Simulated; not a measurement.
# C5H4F2S: results and run times by method

C5H4F2S (SMILES FC(F)c1cccs1) has 12 atoms, and is taken here as neutral and with spin multiplicity 1. A run at the CCSD(T)/def2-SVP level (136 basis functions) needed 28 s, on 4 threads of an Arm Neoverse V1. Every run below took under a minute.

Neighbour distances: C–S 1.73 to 1.74 Å, C–F 1.36 Å, C–C 1.37 to 1.49 Å, C–H 1.09 to 1.10 Å. Single points, computed with an electronic-structure code. Each one ran with 4 threads of an Arm Neoverse V1.

| Method | Basis | Energy (hartree) | Correlation energy (hartree) | Wall time | Notes |
| --- | --- | --- | --- | --- | --- |
| MP2 | def2-TZVPP (315 functions) | −789.69003 | −1.46323 | 9.3 s | 12 frozen orbitals |
| CCSD(T) | def2-SVP (136 functions) | −788.85752 | −1.23438 | 28 s | 12 frozen orbitals |

No cost ratio is given, since the runs differ in settings.

Another geometry was used too. Neighbour distances: C–S 1.71 to 1.73 Å, C–F 1.36 Å, C–C 1.36 to 1.49 Å, C–H 1.07 to 1.10 Å. Single point, run with an electronic-structure code. Settings: def2-SVP (136 functions); no search from other starts. r²SCAN-D4 took 2.0 s on 4 threads of an Arm Neoverse V1. Result: energy −790.16232 hartree.

The CCSD(T)/def2-SVP run was launched with `dft run input.yaml --threads 4 --pin off --max-ram 7830MiB --events-out events.jsonl --progress --plain --runs-dir runs`.

Each time is the wall time of a single run on a shared host, where other jobs can slow it. The program was a development build of December 2026, and later builds may differ in speed. Unless noted, its times include a search for a lower state from other starts. The results hold for the settings shown, and need not be converged.
